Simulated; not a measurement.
# The cost of calculations on C2H7AsSi

C2H7AsSi (SMILES C[As]1C[SiH2]1) has 11 atoms, and is taken here as neutral and with spin multiplicity 1. A run at the CCSD(T)/def2-TZVPP level (250 basis functions) took 1.8 min, on 4 threads of an Intel Xeon Platinum 8375C (Ice Lake).

Neighbour distances include: Si–As 2.31 Å, C–As 1.98 to 2.04 Å, Si–C 1.85 Å, Si–H 1.48 Å. Single points, computed with an electronic-structure code. Each run used 4 threads of an Intel Xeon Platinum 8375C (Ice Lake).

| Method | Basis | Energy (hartree) | Correlation energy (hartree) | HOMO–LUMO gap (eV) | Dipole (D) | Wall time | Notes |
| --- | --- | --- | --- | --- | --- | --- | --- |
| PBE-D4 | def2-TZVPP (250 functions) | −2605.22271 | – | 4.58 | 0.93 | 2.6 s | also forces |
| r²SCAN-D4 | def2-TZVPP (250 functions) | −2605.73187 | – | 5.01 | 1.04 | 4.7 s | also forces |
| PBE0-D4 | def2-TZVPP (250 functions) | −2605.32944 | – | 6.33 | – | 3.4 s |  |
| ωB97M-V | def2-TZVPP (250 functions) | −2605.61306 | – | 10.00 | 0.93 | 11 s | also forces |
| ωB97X-V | def2-TZVPP (250 functions) | −2605.53812 | – | 10.39 | – | 7.5 s |  |
| B2PLYP | def2-TZVPP (250 functions) | −2605.24002 | – | – | – | 6.0 s | 16 frozen orbitals |
| MP2 | def2-QZVPP (483 functions) | −2604.07379 | −1.05986 | – | – | 25 s | 16 frozen orbitals |
| CCSD(T) | def2-TZVPP (250 functions) | −2603.77598 | −0.81945 | – | – | 1.8 min | 16 frozen orbitals |

On like hardware and at like settings, r²SCAN-D4/def2-TZVPP took about 1.8 times as long as PBE-D4/def2-TZVPP, and ωB97M-V/def2-TZVPP about 4.2 times. No ratio to PBE-D4/def2-TZVPP is drawn for the other higher levels, since the runs differ in settings.

The CCSD(T)/def2-TZVPP run was launched with `dft run in.yaml --threads 4 --pin off --events-out ev --progress --plain --max-ram 10444MiB`.

Each time is the wall time of a single run on a shared host, where other jobs can slow it. The times of the program are those of a development build of December 2026. Unless noted, its times include a search for a lower state from other starts. The results hold for the settings shown, and need not be converged.
